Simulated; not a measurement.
# Li2GeN: results and run times by method

The system is a crystal of composition Li2GeN. A run at the r²SCAN level (8 atoms, 12×12×4 k mesh) took 24 s, on 1 thread of an AMD EPYC 7R32 (Zen 2). Every run below took under a minute.

Cell: 8 atoms, space group P-3m1, edges of 3.851, 3.851 and 7.510 Å, angles of 90°, 90° and 120°, 12.06 Å³ per atom. Single points with forces and stress, run with an electronic-structure code. Settings: no spin polarisation. Each run used 1 thread of an AMD EPYC 7R32 (Zen 2).
- PBE (plane waves to 420 eV with PAW; 6×6×4 mesh): 3.8 s; no gap, pressure 0.0 GPa, largest force 0.018 eV/Å
- r²SCAN (plane waves to 500 eV with PAW; 12×12×4 mesh): 24 s; no gap, pressure −2.6 GPa, largest force 0.253 eV/Å

No cost ratio is given, since the runs differ in settings.

The r²SCAN run was launched with `dft run input.yaml --threads 1 --pin off --max-ram 2560MiB --backend cpu --events-out ev --progress --plain --runs-dir out`.

Each time is the wall time of a single run on a host shared with other jobs, which makes it rough. The program was a development build of December 2026, and later builds may differ in speed. Results belong to these settings; their convergence is not shown here.
